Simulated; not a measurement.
# How long does B3LYP take for GeH3BrF2?

GeH3BrF2 has 7 atoms, and is taken here as neutral and with spin multiplicity 1. A geometry optimisation at the B3LYP-D4/def2-SVP level (107 basis functions) needed 64 s, on 2 threads of an Arm Neoverse V2.

Neighbour distances at the start: Ge–F 1.73 to 1.74 Å, Br–H 1.50 Å, Ge–H 1.53 to 1.55 Å. No bond of normal length joins GeH2F2 and HBr, which come within 1.87 Å. Geometry optimisation, computed with an electronic-structure code. Settings: def2-SVP (107 functions). B3LYP-D4 took 64 s on 2 threads of an Arm Neoverse V2. Result: energy −4852.06341 hartree, dipole 1.66 D.

Neighbour distances at the start: Ge–F 1.71 to 1.73 Å, Br–H 1.50 Å, Ge–H 1.52 to 1.53 Å. No bond of normal length joins GeH2F2 and HBr, which come within 2.12 Å. Geometry optimisation, computed with an electronic-structure code. Settings: def2-SVP (107 functions). PBE0 took 38 s on 2 threads of an Arm Neoverse V2. Result: energy −4851.22943 hartree, dipole 3.36 D.

The B3LYP-D4 run was launched with `dft run input.yaml --threads 2 --pin off --max-ram 3072MiB --backend cpu --events-out ev --progress --plain --runs-dir out`.

Each time is the wall time of a single run on a host shared with other jobs, which makes it rough. The times of the program are those of a development build of December 2026. Unless noted, its times include a search for a lower state from other starts. Results belong to these settings; their convergence is not shown here.
